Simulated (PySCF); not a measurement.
What mPW1PW91 and PBE0 cost for C7H10N

C7H10N (SMILES CCc1cc[nH+]cc1) has 18 atoms, and is taken here with a charge of +1 and with spin multiplicity 1. An NMR calculation at the PBE0/pcSseg-1 level (186 basis functions) needed 27 s in PySCF, on 1 thread of an Arm Neoverse V2.

Neighbour distances: C–N 1.34 Å, C–C 1.37 to 1.54 Å, N–H 1.02 Å, C–H 1.08 to 1.09 Å. NMR calculations, run with PySCF 2.14.0 (with in-house routines). Settings: pcSseg-1 (186 functions); density fitting. Each run used 1 thread of an Arm Neoverse V2.

Method    Mean C shielding (ppm)  Mean H shielding (ppm)  HOMO–LUMO gap (eV)  Wall time  Notes
PBE0      71.0                    26.13                   6.56                27 s       also field gradients
mPW1PW91  70.8                    26.14                   6.54                27 s       continuum solvent, chloroform

No ratio is drawn from the two times, since the runs differ in settings.

Each time is the wall time of a single run on a host shared with other jobs, which makes it rough. The results hold for the settings shown, and need not be converged.
